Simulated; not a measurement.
# Timings for SiPN: PBE, CCSD(T) and more

SiPN has 3 atoms, and is taken here with a charge of +1 and with spin multiplicity 4, which need not be its ground state. A run at the CCSD(T)/def2-QZVPP level (197 basis functions) finished in 4.0 min, on 4 threads of an Intel Xeon Platinum 8488C (Sapphire Rapids).

Neighbour distances: P–N 1.59 Å, Si–N 1.61 Å. Single points, run with an electronic-structure code.

| Method | Basis | Energy (hartree) | Correlation energy (hartree) | Wall time | Hardware | Notes |
| --- | --- | --- | --- | --- | --- | --- |
| PBE | cc-pVDZ (50 functions) | −684.81040 | – | 2.9 s | 1 thread, Arm Neoverse V1 | unrestricted |
| B97M-V | cc-pVDZ (50 functions) | −684.99668 | – | 12 s | 1 thread, Arm Neoverse V1 | unrestricted |
| r²SCAN | cc-pVDZ (50 functions) | −685.09267 | – | 4.7 s | 1 thread, Arm Neoverse V1 | unrestricted; also forces |
| HF | cc-pVDZ (50 functions) | −683.75194 | – | 2.7 s | 1 thread, Arm Neoverse V1 | unrestricted |
| B3LYP | cc-pVDZ (50 functions) | −685.19628 | – | 2.1 s | 1 thread, Arm Neoverse V1 | unrestricted |
| BHLYP | cc-pVDZ (50 functions) | −685.12507 | – | 2.7 s | 1 thread, Arm Neoverse V1 | unrestricted |
| PBE0 | cc-pVDZ (50 functions) | −684.85000 | – | 2.6 s | 1 thread, Arm Neoverse V1 | unrestricted; also forces |
| B2PLYP | cc-pVDZ (50 functions) | −684.86277 | – | 7.0 s | 1 thread, Arm Neoverse V1 | 11 frozen orbitals; unrestricted |
| MP2 | 6-31G (35 functions) | −683.80931 | −0.20170 | 1.6 s | 1 thread, Arm Neoverse V1 | 11 frozen orbitals; restricted open-shell |
| RPA@PBE | cc-pVDZ (50 functions) | −684.21532 | −0.52100 | 4.6 s | 1 thread, Arm Neoverse V1 | 11 frozen orbitals; unrestricted |
| MRCISD+Q(7,5) | 6-31G (35 functions) | −683.83564 | – | 5.5 s | 1 thread, Arm Neoverse V1 | frozen core; restricted open-shell |
| CCSD(T) | cc-pVDZ (50 functions) | −684.08026 | −0.32832 | 19 s | 1 thread, Arm Neoverse V1 | 11 frozen orbitals; unrestricted; also forces |
| CCSD(T) | def2-TZVPP (115 functions) | −684.19149 | −0.39899 | 8.5 s | 1 × NVIDIA H100 + 2 threads, AMD EPYC 7R13 (Zen 3) | 11 frozen orbitals; unrestricted |
| CCSD(T) | def2-QZVPP (197 functions) | −684.23582 | −0.42264 | 4.0 min | 4 threads, Intel Xeon Platinum 8488C (Sapphire Rapids) | 11 frozen orbitals; unrestricted |
| CCSDT(Q) | cc-pVDZ (50 functions) | −684.08672 | −0.33477 | 59 s | 1 thread, Arm Neoverse V1 | 11 frozen orbitals; unrestricted |

No ratio to PBE/cc-pVDZ is drawn for the higher levels, because of different hardware or settings or searches for a lower state. ⟨S²⟩ of the unrestricted determinant reaches 4.28, against 3.75 for a pure spin state. CCSDT(Q)/cc-pVDZ lies 6.46 millihartree below CCSD(T)/cc-pVDZ. The T1 diagnostic reaches 0.074, so coupled cluster is less dependable here than usual.

The CCSD(T)/def2-QZVPP run was launched with `dft run in.yaml --threads 4 --pin off --events-out ev --progress --plain --max-ram 9574MiB`.

Times are wall-clock times, each measured once on a host shared with other jobs, which makes it rough. Other jobs may have used the GPU too. The program was a development build of December 2026, and later builds may differ in speed. Unless noted, its times include a search for a lower state from other starts. Results belong to these settings; their convergence is not shown here.
